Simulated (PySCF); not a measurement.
# C5H13NSi at 3 levels of theory: results, times and hardware

C5H13NSi (SMILES C[SiH2]N1CCCC1) has 20 atoms, and is taken here as neutral and with spin multiplicity 1. An NMR calculation at the PBE0/pcSseg-1 level (191 basis functions) finished in 32 s in PySCF, on 1 thread of an Arm Neoverse V2. Every run below took under a minute.

Neighbour distances include: Si–N 1.71 Å, Si–C 1.89 Å, C–N 1.45 to 1.46 Å, C–C 1.52 to 1.53 Å. NMR calculations, computed with PySCF 2.14.0 (with in-house routines). Settings: density fitting. Hardware for each run: 1 thread of an Arm Neoverse V2.

| Method | Basis | Mean C shielding (ppm) | Mean H shielding (ppm) | HOMO–LUMO gap (eV) | Wall time | Notes |
| --- | --- | --- | --- | --- | --- | --- |
| revPBE | pcseg-1 (167 functions) | 158.2 | 29.49 | 5.04 | 27 s |  |
| B3LYP | def2-SVP (167 functions) | 162.2 | 29.68 | 6.88 | 18 s |  |
| PBE0 | pcSseg-1 (191 functions) | 155.3 | 29.40 | 7.17 | 32 s | also field gradients and fields on a grid |

No ratio to revPBE/pcseg-1 is drawn for B3LYP/def2-SVP or PBE0/pcSseg-1, since the runs differ in settings.

Each time is the wall time of a single run on a shared host, where other jobs can slow it. The results hold for the settings shown, and need not be converged.
